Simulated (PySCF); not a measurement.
# What CAM-B3LYP and PBE0 cost for C7H9NS

C7H9NS (SMILES C#CC(CC=C)C(N)=S) has 18 atoms, and is taken here as neutral and with spin multiplicity 1. An NMR calculation at the PBE0/pcSseg-1 level (205 basis functions) took 24 s in PySCF, on 1 thread of an Intel Xeon 6975P-C (Granite Rapids). Every run below took under a minute.

Neighbour distances include: C–S 1.65 Å, C–N 1.33 Å, C–C 1.21 to 1.55 Å, N–H 1.01 to 1.02 Å. TDDFT calculation with polarisability, run with PySCF 2.14.0 (with in-house routines). Settings: def2-SVPD (259 functions); density fitting; continuum solvent, methanol. CAM-B3LYP (6 singlets) took 48 s on 1 thread of an Intel Xeon 6975P-C (Granite Rapids). Result: lowest singlet excitation 3.76 eV, HOMO–LUMO gap 7.78 eV.

The geometry is the same as above. NMR calculation, computed with PySCF 2.14.0 (with in-house routines). Settings: pcSseg-1 (205 functions); density fitting; continuum solvent, methanol. PBE0 took 24 s on 1 thread of an Intel Xeon 6975P-C (Granite Rapids). Result: mean C shielding 77.3 ppm, mean H shielding 26.30 ppm, HOMO–LUMO gap 5.52 eV.

Times are wall-clock times, each measured once on a shared host, where other jobs can slow it. The results hold for the settings shown, and need not be converged.
